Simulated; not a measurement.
# Timings for C2H11GaGeSi: r²SCAN, CCSD(T) and more

C2H11GaGeSi (SMILES [CH3][Ga]([SiH3])[CH2][GeH3]) has 16 atoms, and is taken here as neutral and with spin multiplicity 1. A run at the CCSD(T)/def2-SVP level (165 basis functions) took 60 s, on 2 threads of an Intel Xeon Platinum 8488C (Sapphire Rapids). Every run below took under five minutes.

Neighbour distances include: Ga–Si 2.41 Å, Ge–C 1.96 Å, Ga–C 1.97 Å, Ge–H 1.54 Å. Single points, run with an electronic-structure code. Each run used 2 threads of an Intel Xeon Platinum 8488C (Sapphire Rapids).

| Method | Basis | Energy (hartree) | Correlation energy (hartree) | Wall time | Notes |
| --- | --- | --- | --- | --- | --- |
| MP2 | def2-TZVPP (354 functions) | −4370.70606 | −0.98598 | 16 s | 25 frozen orbitals |
| CCSD(T) | def2-SVP (165 functions) | −4369.94991 | −0.93213 | 60 s | 25 frozen orbitals |

No ratio is drawn from the two times, since the runs differ in settings.

Another geometry was used too. Neighbour distances include: Ga–Si 2.42 Å, Ge–C 1.96 Å, Ga–C 2.05 to 2.07 Å, Ge–H 1.50 to 1.51 Å. Single point, computed with an electronic-structure code. Settings: def2-SVP (165 functions); no search from other starts. r²SCAN-D4 took 4.5 s on 2 threads of an Intel Xeon Platinum 8488C (Sapphire Rapids). Result: energy −4373.41572 hartree, HOMO–LUMO gap 4.22 eV.

The CCSD(T)/def2-SVP run was launched with `dft run input.yaml --threads 2 --pin off --max-ram 5220MiB --events-out events.jsonl --progress --plain --runs-dir runs`.

Each time is the wall time of a single run on a host shared with other jobs, which makes it rough. The times of the program are those of a development build of December 2026. Unless noted, its times include a search for a lower state from other starts. The results hold for the settings shown, and need not be converged.
